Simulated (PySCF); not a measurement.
# Timings for C4H10NO: TPSS and ωB97X

C4H10NO (SMILES CCCC(N)[O-]) has 16 atoms, and is taken here with a charge of −1 and with spin multiplicity 1. A run at the ωB97X-D3(BJ)/ma-def2-TZVP level (270 basis functions) needed 19 s in PySCF, on 1 thread of an Arm Neoverse V2. Every run below took under a minute.

Neighbour distances include: C–O 1.32 Å, C–N 1.51 Å, C–C 1.52 to 1.55 Å, N–H 1.02 Å. Single points, computed with PySCF 2.14.0 (with in-house routines). Settings: density fitting. Hardware for each run: 1 thread of an Arm Neoverse V2.

| Method | Basis | Energy (hartree) | HOMO–LUMO gap (eV) | Wall time | Notes |
| --- | --- | --- | --- | --- | --- |
| TPSS | 6-311++G(2d,2p) (262 functions) | −288.65202 | 3.50 | 33 s | continuum solvent, tetrahydrofuran |
| ωB97X-D3(BJ) | ma-def2-TZVP (270 functions) | −288.66365 | 6.48 | 19 s |  |

No cost ratio is given, since the runs differ in settings.

Times are wall-clock times, each measured once on a shared host, where other jobs can slow it. The results hold for the settings shown, and need not be converged.
